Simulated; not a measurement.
# What PBE and r²SCAN cost for Si24C23Sb

The system is a supercell of composition Si24C23Sb. A run at the r²SCAN level (48 atoms, 4×4×2 k mesh) needed 97 s, on 4 threads of an AMD EPYC 7B13 (Zen 3).

Cell: 48 atoms, edges of 6.190, 6.190 and 15.170 Å, angles of 90°, 90° and 120°, 10.49 Å³ per atom. Single point with forces, stress, populations and field gradients, run with an electronic-structure code. Settings: plane waves to 500 eV with PAW; a 4×4×2 k mesh; spin-polarised. r²SCAN took 97 s on 4 threads of an AMD EPYC 7B13 (Zen 3). Result: no gap, pressure 6.9 GPa, largest force 0.269 eV/Å, net moment 0.12 μB.

Cell: 48 atoms, edges of 6.190, 6.190 and 15.170 Å, angles of 90°, 90° and 120°, 10.49 Å³ per atom. Its atoms' positions may differ from those above. Single point with forces, stress, populations and field gradients, run with an electronic-structure code. Settings: plane waves to 420 eV with PAW; a 4×4×2 k mesh; spin-polarised. PBE took 41 s on 4 threads of an AMD EPYC 7B13 (Zen 3). Result: no gap, pressure 18.2 GPa, largest force 20.998 eV/Å.

The forces show that the atoms are well away from equilibrium.

The r²SCAN run was launched with `dft run input.yaml --threads 4 --pin off --max-ram 8192MiB --backend cpu --events-out ev --progress --plain --runs-dir out`.

Times are wall-clock times, each measured once on a shared host, where other jobs can slow it. The times of the program are those of a development build of December 2026. With spin, its times can include a search for a lower state. Some runs may not have reached the lowest state. Results belong to these settings; their convergence is not shown here.
